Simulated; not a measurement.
CH5AlMgSn: results and run times by method

CH5AlMgSn has 9 atoms, and is taken here as neutral and with spin multiplicity 1. A run at the r²SCAN-D4/def2-SVP level (101 basis functions) finished in 2.2 s, on 2 threads of an Arm Neoverse V1. Every run below took under ten seconds.

Neighbour distances include: Al–Sn 2.97 Å, Mg–Sn 3.16 Å, Sn–C 2.08 Å, Mg–Al 2.69 Å. No bond of normal length joins CH4AlMgSn and H, which come within 1.99 Å. Single points, computed with an electronic-structure code. Each run used 2 threads of an Arm Neoverse V1.

Method     Basis                     Energy (hartree)  Wall time  Notes
r²SCAN-D4  def2-SVP (101 functions)  −697.68921        2.2 s      no search from other starts; core potential
HF         STO-3G (55 functions)     −6439.58999       0.50 s

No cost ratio is given, since the runs differ in settings.

The r²SCAN-D4/def2-SVP run was launched with:
    dft run input.yaml --threads 2 --pin off --max-ram 4350MiB --events-out events.jsonl --progress --plain --runs-dir runs

Times are wall-clock times, each measured once on a shared host, where other jobs can slow it. The times of the program are those of a development build of December 2026. Unless noted, its times include a search for a lower state from other starts. The results hold for the settings shown, and need not be converged.
